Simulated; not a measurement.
# AlSiH3SO: results and run times by method

AlSiH3SO has 7 atoms, and is taken here as neutral and with spin multiplicity 1. A run at the CCSD(T)/def2-TZVPP level (199 basis functions) finished in 61 s, on 2 threads of an Arm Neoverse V2. Every run below took under five minutes.

Neighbour distances include: Si–S 2.32 Å, Al–S 2.59 Å, Al–Si 2.40 Å, S–O 1.62 Å. Single points, computed with an electronic-structure code. Settings: def2-TZVPP (199 functions). Each run used 2 threads of an Arm Neoverse V2.

| Method | Energy (hartree) | Correlation energy (hartree) | HOMO–LUMO gap (eV) | Wall time | Notes |
| --- | --- | --- | --- | --- | --- |
| PBE-D4 | −1006.66069 | – | – | 2.8 s |  |
| r²SCAN-D4 | −1007.06676 | – | – | 7.0 s |  |
| B3LYP-D4 | −1007.25038 | – | – | 3.9 s |  |
| PBE0-D4 | −1006.73329 | – | 4.78 | 4.0 s |  |
| ωB97M-V | −1007.09918 | – | – | 13 s |  |
| CCSD(T) | −1005.69067 | −0.68175 | – | 61 s | 16 frozen orbitals |

On like hardware and at like settings, r²SCAN-D4 took about 2.5 times as long as PBE-D4, ωB97M-V about 4.6 times and CCSD(T) about 22 times.

The CCSD(T) run was launched with `dft run in.yaml --threads 2 --pin off --events-out ev --progress --plain --max-ram 4352MiB`.

Times are wall-clock times, each measured once on a shared host, where other jobs can slow it. The times of the program are those of a development build of December 2026. Unless noted, its times include a search for a lower state from other starts. The results hold for the settings shown, and need not be converged.
